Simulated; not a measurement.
# Ru5: results and run times by method

Ru5 has 5 atoms, and is taken here with a charge of +1 and with spin multiplicity 6, which need not be its ground state. A run at the MP2/def2-TZVP level (200 basis functions) finished in 3.1 min, on 4 threads of an Arm Neoverse N1, building on an earlier run.

Neighbour distances: Ru–Ru 2.32 to 3.28 Å. Single points, run with an electronic-structure code. Settings: def2-TZVP (200 functions); unrestricted; no search from other starts; core potential; started from an earlier run. Each run used 4 threads of an Arm Neoverse N1.

| Method | Energy (hartree) | Correlation energy (hartree) | Wall time | Notes |
| --- | --- | --- | --- | --- |
| PBE-D4 | −474.49488 | – | 29 s |  |
| r²SCAN-D4 | −474.49853 | – | 2.3 min |  |
| HF | −470.21001 | – | 1.7 min |  |
| PBE0-D4 | −474.16155 | – | 90 s |  |
| MP2 | −472.41403 | −2.20404 | 3.1 min | no frozen orbitals |

No ratio to PBE-D4 is drawn for r²SCAN-D4, PBE0-D4 or MP2, because of a start from an earlier run. ⟨S²⟩ of the unrestricted determinant reaches 13.62, against 8.75 for a pure spin state.

The MP2 run was launched with `dft run in.yaml --threads 4 --pin off --events-out ev --progress --plain --max-ram 4787MiB`.

Each time is the wall time of a single run on a shared host, where other jobs can slow it. The program was a development build of December 2026, and later builds may differ in speed. Results belong to these settings; their convergence is not shown here.
